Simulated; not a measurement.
Timings for Ti14PtN16: LDA, r²SCAN and more

The system is a supercell of composition Ti14PtN16. A run at the r²SCAN level (31 atoms, 3×3×3 k mesh) needed 20 s, on one NVIDIA H100 GPU and 2 threads of an AMD EPYC 7R13 (Zen 3).

Cell: 31 atoms, edges of 7.356 Å, angles of 109.5°, 9.88 Å³ per atom. Single points with forces, run with an electronic-structure code. Settings: a 3×3×3 k mesh; no spin polarisation. Each run used one NVIDIA H100 GPU and 2 threads of an AMD EPYC 7R13 (Zen 3).

Method  Basis        Gap (eV)  Largest force (eV/Å)  Wall time
LDA     PAW, 420 eV  none      0.264                 11 s
PBEsol  PAW, 420 eV  none      0.150                 17 s
r²SCAN  PAW, 500 eV  none      0.225                 20 s

No ratio to LDA is drawn for r²SCAN, since the runs differ in settings.

Each time is the wall time of a single run on a shared host, where other jobs can slow it. Other jobs may have used the GPU too. The times of the program are those of a development build of December 2026. Results belong to these settings; their convergence is not shown here.
